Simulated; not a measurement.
# The cost of calculations on C5H5Cl2OTa

C5H5Cl2OTa has 14 atoms, and is taken here as neutral and with spin multiplicity 3, which need not be its ground state. A run at the PBE0-D4/def2-TZVP level (330 basis functions) needed 47 s, on 4 threads of an Arm Neoverse V1.

Neighbour distances include: Ta–Cl 2.34 Å, Ta–O 1.74 Å, Ta–C 2.41 to 2.62 Å, C–C 1.42 to 1.43 Å. Single points, computed with an electronic-structure code. Settings: def2-TZVP (330 functions); unrestricted; no search from other starts; core potential. Each one ran with 4 threads of an Arm Neoverse V1.

| Method | Energy (hartree) | Wall time | Notes |
| --- | --- | --- | --- |
| PBE-D4 | −1245.76892 | 17 s | started from an earlier run |
| r²SCAN-D4 | −1246.25165 | 88 s | started from an earlier run |
| PBE0-D4 | −1245.79881 | 47 s |  |

No ratio to PBE-D4 is drawn for r²SCAN-D4 or PBE0-D4, because of different settings or a start from an earlier run.

The PBE0-D4 run was launched with `dft run in.yaml --threads 4 --pin off --events-out ev --progress --plain --max-ram 4787MiB`.

Times are wall-clock times, each measured once on a host shared with other jobs, which makes it rough. The times of the program are those of a development build of December 2026. Results belong to these settings; their convergence is not shown here.
